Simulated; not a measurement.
# The cost of calculations on SiH4Cl2

SiH4Cl2 (SMILES Cl.[SiH3]Cl) has 7 atoms, and is taken here as neutral and with spin multiplicity 1. A run at the CCSD(T)/def2-TZVPPD level (218 basis functions) finished in 11 s, on 4 threads of an AMD EPYC 9R45 (Zen 5). Every run below took under a minute.

Neighbour distances: Si–Cl 2.06 Å, Cl–H 1.28 Å, Si–H 1.48 Å. No bond of normal length joins HCl and SiH3Cl, which come within 3.12 Å. Single points, run with an electronic-structure code. Hardware for each run: 4 threads of an AMD EPYC 9R45 (Zen 5).

| Method | Basis | Energy (hartree) | Correlation energy (hartree) | HOMO–LUMO gap (eV) | Wall time | Notes |
| --- | --- | --- | --- | --- | --- | --- |
| BLYP-D4 | def2-TZVPPD (218 functions) | −1212.36993 | – | – | 0.60 s |  |
| PBE-D4 | def2-TZVPPD (218 functions) | −1211.84451 | – | – | 0.60 s |  |
| B97M-V | def2-TZVPPD (218 functions) | −1212.06546 | – | – | 1.8 s |  |
| r²SCAN-D4 | def2-TZVPPD (218 functions) | −1212.28787 | – | – | 0.95 s |  |
| HF | STO-3G (31 functions) | −1197.10789 | – | – | 0.05 s |  |
| B3LYP-D4 | def2-TZVPPD (218 functions) | −1212.44407 | – | – | 0.85 s |  |
| HSE06-D4 | def2-TZVPPD (218 functions) | −1211.92890 | – | – | 0.85 s |  |
| PBE0-D4 | def2-TZVPPD (218 functions) | −1211.95179 | – | 8.40 | 0.80 s |  |
| B2PLYP | def2-TZVPPD (218 functions) | −1211.99519 | – | – | 1.3 s | 15 frozen orbitals |
| MP2 | def2-QZVPPD (366 functions) | −1210.95980 | −0.57778 | – | 3.1 s | 15 frozen orbitals |
| CCSD(T) | def2-TZVPPD (218 functions) | −1210.95836 | −0.61028 | – | 11 s | 15 frozen orbitals |

At the same numerical settings on the same kind of machine, B2PLYP/def2-TZVPPD took about 0.74 times as long as B97M-V/def2-TZVPPD, and CCSD(T)/def2-TZVPPD about 6.0 times. A ratio under one can come from fewer iterations or a quieter host. No ratio to B97M-V/def2-TZVPPD is drawn for the other higher levels, because of different settings or a very short run.

The CCSD(T)/def2-TZVPPD run was launched with `dft run in.yaml --threads 4 --pin off --events-out ev --progress --plain --max-ram 9574MiB`.

Times are wall-clock times, each measured once on a shared host, where other jobs can slow it. The times of the program are those of a development build of December 2026. Unless noted, its times include a search for a lower state from other starts. The results hold for the settings shown, and need not be converged.
